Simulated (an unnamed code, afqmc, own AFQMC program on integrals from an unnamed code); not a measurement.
# Timings for SeBr: PBE, CCSD(T) and more

SeBr has 2 atoms, and is taken here with a charge of −1 and with spin multiplicity 1. A run at the CCSD(T)/def2-QZVPPD level (196 basis functions) finished in 32 s in the unnamed code, on 1 thread of an Arm Neoverse V1.

Neighbour distances: Se–Br 2.38 Å. Single points, computed with the unnamed code. Each one ran with 1 thread of an Arm Neoverse V1.

| Method | Basis | Energy (hartree) | Correlation energy (hartree) | HOMO–LUMO gap (eV) | Wall time | Notes |
| --- | --- | --- | --- | --- | --- | --- |
| PBE | aug-cc-pVDZ (72 functions) | −4974.98897 | – | 1.55 | 1.4 s |  |
| r²SCAN | aug-cc-pVDZ (72 functions) | −4975.70475 | – | – | 3.7 s | also forces |
| HF | aug-cc-pVDZ (72 functions) | −4972.26655 | – | – | 4.9 s | unrestricted |
| B3LYP | aug-cc-pVDZ (72 functions) | −4975.80104 | – | – | 2.6 s |  |
| HSE06 | aug-cc-pVDZ (72 functions) | −4975.15996 | – | – | 2.9 s |  |
| PBE0 | aug-cc-pVDZ (72 functions) | −4975.15214 | – | 3.40 | 3.5 s | also forces |
| PBE-QIDH | aug-cc-pVDZ (72 functions) | −4974.41183 | – | – | 3.9 s | 28 frozen orbitals |
| MP2 | 6-31G (58 functions) | −4971.67616 | −0.08016 | – | 1.0 s | 28 frozen orbitals |
| RPA@PBE | aug-cc-pVDZ (72 functions) | −4972.64170 | −0.40043 | – | 3.1 s | 28 frozen orbitals |
| CCSD(T) | aug-cc-pVDZ (72 functions) | −4972.54175 | −0.27520 | – | 8.5 s | 28 frozen orbitals; also forces |
| CCSD(T) | def2-QZVPPD (196 functions) | −4972.81262 | −0.39283 | – | 32 s | 28 frozen orbitals |
| BCCD(T) | aug-cc-pVDZ (72 functions) | −4972.54176 | −0.27521 | – | 7.0 s | 28 frozen orbitals |
| CCSDT(Q) | aug-cc-pVDZ (72 functions) | −4972.54321 | −0.27666 | – | 22 s | 28 frozen orbitals |

At the same numerical settings on the same kind of machine, RPA@PBE/aug-cc-pVDZ took about 2.2 times as long as PBE/aug-cc-pVDZ, BCCD(T)/aug-cc-pVDZ about 5.0 times and CCSDT(Q)/aug-cc-pVDZ about 15 times. No ratio to PBE/aug-cc-pVDZ is drawn for some of the others, since the runs differ in settings. The highest filled level lies above zero in at least one run, where the extra charge is then held only by the finite basis. CCSDT(Q)/aug-cc-pVDZ lies 1.46 millihartree below CCSD(T)/aug-cc-pVDZ.

The geometry is the same as above. Single point, computed with afqmc (an in-house AFQMC program). Settings: aug-cc-pVDZ (72 functions); 14 correlated electrons; integrals made beforehand. AFQMC/HF (phaseless, with the HF trial state; statistical error 1.66 millihartree) result: energy −4972.54561 hartree.

The CCSD(T)/def2-QZVPPD run was launched with `dft run in.yaml --threads 1 --pin off --events-out ev --progress --plain --max-ram 1843MiB`.

Times are wall-clock times, each measured once on a shared host, where other jobs can slow it. The times of the unnamed code are those of a development build of December 2026. Unless noted, its times include a search for a lower state from other starts. The results hold for the settings shown, and need not be converged.
